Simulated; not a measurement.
# What HF and r²SCAN cost for CH4TeZn

CH4TeZn has 7 atoms, and is taken here as neutral and with spin multiplicity 1. A run at the r²SCAN-D4/def2-SVP level (91 basis functions) needed 1.8 s, on 2 threads of an Arm Neoverse V2. Every run below took under ten seconds.

Neighbour distances: Zn–Te 2.48 Å, C–Te 2.35 Å, Zn–C 1.96 Å, C–H 1.08 Å. No bond of normal length joins CH2TeZn, H and H, which come within 0.81 Å. Single points, run with an electronic-structure code. Each one ran with 2 threads of an Arm Neoverse V2.

| Method | Basis | Energy (hartree) | Wall time | Notes |
| --- | --- | --- | --- | --- |
| r²SCAN-D4 | def2-SVP (91 functions) | −2087.59856 | 1.8 s | no search from other starts; core potential |
| HF | STO-3G (54 functions) | −8344.11580 | 4.2 s |  |

No cost ratio is given, since the runs differ in settings.

The r²SCAN-D4/def2-SVP run was launched with `dft run input.yaml --threads 2 --pin off --max-ram 4350MiB --events-out events.jsonl --progress --plain --runs-dir runs`.

Each time is the wall time of a single run on a host shared with other jobs, which makes it rough. The program was a development build of December 2026, and later builds may differ in speed. Unless noted, its times include a search for a lower state from other starts. The results hold for the settings shown, and need not be converged.
